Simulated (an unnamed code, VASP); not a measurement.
# SrPb2Se3 at 2 levels of theory: results, times and hardware

The system is a crystal of composition SrPb2Se3. A relaxation of cell and atoms at the r²SCAN+rVV10 level (6 atoms, 6×6×6 k mesh) took 2.3 min in the unnamed code, on 2 threads of an Arm Neoverse V1.

Starting cell: 6 atoms, space group Immm, edges of 7.529 Å, angles of 146.5°, 131.9° and 59.9°, 28.96 Å³ per atom. Relaxation of cell and atoms, run with the unnamed code. Settings: plane waves to 500 eV with PAW; a 6×6×6 k mesh; no spin polarisation. r²SCAN+rVV10 took 2.3 min on 2 threads of an Arm Neoverse V1. Result: relaxed volume 29.53 Å³/atom, gap 1.70 eV.

The cell is the same as at the start above. Single point with forces and stress, run with VASP 6.6.1. Settings: plane waves to 500 eV with PAW (Pb_d, Se, Sr_sv); a 6×6×6 k mesh; no spin polarisation; PBEsol. Result: gap 1.28 eV, pressure 0.1 GPa, largest force 0.014 eV/Å.

The r²SCAN+rVV10 run was launched with `dft run input.yaml --threads 2 --pin off --max-ram 2211MiB --backend cpu --events-out ev --progress --plain --runs-dir out`.

Times are wall-clock times, each measured once on a host shared with other jobs, which makes it rough. The unnamed code was a development build of December 2026, and later builds may differ in speed. Gaps are read on the k mesh, which can miss the band edges. Results belong to these settings; their convergence is not shown here.
